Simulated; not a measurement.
# How long does r²SCAN take for CH2F2GaSi?

CH2F2GaSi has 7 atoms, and is taken here with a charge of +1 and with spin multiplicity 1. A run at the r²SCAN-D4/def2-SVP level (102 basis functions) finished in 2.1 s, on 2 threads of an Intel Xeon Platinum 8375C (Ice Lake). Every run below took under ten seconds.

Neighbour distances include: Ga–F 2.18 Å, Si–F 1.92 Å, Si–C 1.93 Å, C–F 1.37 Å. Single points, computed with an electronic-structure code. Each one ran with 2 threads of an Intel Xeon Platinum 8375C (Ice Lake).

| Method | Basis | Energy (hartree) | HOMO–LUMO gap (eV) | Wall time | Notes |
| --- | --- | --- | --- | --- | --- |
| r²SCAN-D4 | def2-SVP (102 functions) | −2452.41096 | 2.51 | 2.1 s | no search from other starts |
| HF | STO-3G (44 functions) | −2420.89136 | – | 3.6 s |  |

No ratio is drawn from the two times, since the runs differ in settings.

The r²SCAN-D4/def2-SVP run was launched with `dft run input.yaml --threads 2 --pin off --max-ram 4350MiB --events-out events.jsonl --progress --plain --runs-dir runs`.

Each time is the wall time of a single run on a host shared with other jobs, which makes it rough. The times of the program are those of a development build of December 2026. Unless noted, its times include a search for a lower state from other starts. Results belong to these settings; their convergence is not shown here.
